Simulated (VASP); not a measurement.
# The cost of calculations on Al4Si2HO9F3

The system is a periodic cell of composition Al4Si2HO9F3. A run at the r²SCAN level (38 atoms, 3×5×3 k mesh) finished in 12 min in VASP, on one NVIDIA H100 GPU and 1 MPI rank on an AMD EPYC 7R13 (Zen 3).

Cell: 38 atoms, space group P2_1, edges of 8.491, 4.722 and 8.929 Å, angles of 90°, 9.42 Å³ per atom. Single points with forces, stress and field gradients, run with VASP 6.6.1. Settings: plane waves to 520 eV with PAW (Al, F, H, O, Si); a 3×5×3 k mesh; no spin polarisation.
- LDA: 17 min with 1 MPI rank on an Intel Xeon Platinum 8488C (Sapphire Rapids); gap 5.19 eV, pressure −9.6 GPa, largest force 0.691 eV/Å
- PBE: 19 min with 1 MPI rank on an Intel Xeon 6975P-C (Granite Rapids); gap 5.35 eV, pressure 0.2 GPa, largest force 0.149 eV/Å
- r²SCAN: 12 min on one NVIDIA H100 GPU and 1 MPI rank on an AMD EPYC 7R13 (Zen 3); gap 6.20 eV, pressure −6.8 GPa, largest force 0.268 eV/Å

No ratio to PBE is drawn for r²SCAN, since the runs differ in hardware and settings. The gap is 0.85 eV wider with r²SCAN than with PBE. The time of r²SCAN includes a first step with PBE, which took 5.2 min.

Each step of the r²SCAN run was launched with `mpirun -np 1 vasp_std > vasp.out`.

Each time is the wall time of a single run on a host shared with other jobs, which makes it rough. Other jobs may have used the GPU too. Gaps are read on the k mesh, which can miss the band edges. The results hold for the settings shown, and need not be converged.
